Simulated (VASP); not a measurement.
# What PBE and r²SCAN cost for GaCH3

The system is a periodic cell of composition GaCH3. A run at the r²SCAN level (5 atoms, 1×1×1 k mesh) took 17 min in VASP, with 1 MPI rank on an AMD EPYC (Zen 5).

Starting cell: 5 atoms, edges of 15.000, 15.500 and 16.000 Å, angles of 90°. Relaxations of the atoms, run with VASP 6.6.1. Settings: plane waves to 520 eV with PAW (C, Ga_d, H); a 1×1×1 k mesh; no spin polarisation; symmetry off. Each run used 1 MPI rank on an Intel Xeon (Emerald Rapids).

| Method | Gap (eV) | Wall time |
| --- | --- | --- |
| PBE-D3(BJ) | 2.65 | 48 min |
| PBEsol | 2.67 | 43 min |

No cost ratio is given, because of possibly different numbers of steps.

Cell: 5 atoms, edges of 15.000, 15.500 and 16.000 Å, angles of 90°. Its atoms' positions may differ from those above. Single point with forces, stress and fields on a grid, run with VASP 6.6.1. Settings: plane waves to 580 eV with PAW (C, Ga_d, H); a 1×1×1 k mesh; no spin polarisation; symmetry off. r²SCAN took 17 min with 1 MPI rank on an AMD EPYC (Zen 5). Result: gap 3.08 eV, largest force 0.064 eV/Å.

The time of r²SCAN includes a first step with PBE, which took 4.5 min.

Each step of the r²SCAN run was launched with `mpirun -np 1 vasp_gam > vasp.out`.

Times are wall-clock times, each measured once on a host shared with other jobs, which makes it rough. Gaps lie between the cell's highest filled and lowest empty level on the k mesh. The results hold for the settings shown, and need not be converged.
